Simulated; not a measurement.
# Timings for In49P48: PBEsol and HSE06

The system is a supercell of composition In49P48. A run at the HSE06 level (97 atoms, 1×1×1 shifted k mesh) needed 4.3 min, on one NVIDIA GB300 GPU and 8 threads of an Arm Neoverse V2. Every run below took under five minutes.

Cell: 97 atoms, edges of 12.447, 14.373 and 13.616 Å, angles of 90°, 25.11 Å³ per atom. Single point with forces, populations and analysis of states, run with an electronic-structure code. Settings: plane waves to 420 eV with PAW; a 1×1×1 shifted k mesh; spin-polarised; symmetry off. HSE06 took 4.3 min on one NVIDIA GB300 GPU and 8 threads of an Arm Neoverse V2. Result: largest force 0.386 eV/Å.

At one k point in this cell, the results of HSE06 may be off.

Starting cell: 97 atoms, edges of 12.447, 14.373 and 13.616 Å, angles of 90°, 25.11 Å³ per atom. Its atoms' positions may differ from those above. Relaxation of the atoms, computed with an electronic-structure code. Further output: populations. Settings: plane waves to 420 eV with PAW; a 1×1×1 shifted k mesh; spin-polarised; symmetry off. PBEsol took 59 s on one NVIDIA GB300 GPU and 8 threads of an Arm Neoverse V2. Result: gap 0.23 eV, net moment 1.00 μB.

The HSE06 run was launched with `dft run in.yaml --threads 8 --pin off --max-ram 118750MiB --runs-dir r --events-out ev --progress --plain --backend cuda --devices 0,`.

Each time is the wall time of a single run on a host shared with other jobs, which makes it rough. Other jobs may have used the GPU too. The times of the program are those of a development build of December 2026. With spin, its times can include a search for a lower state. Gaps lie between the cell's highest filled and lowest empty level on the k mesh. Results belong to these settings; their convergence is not shown here.
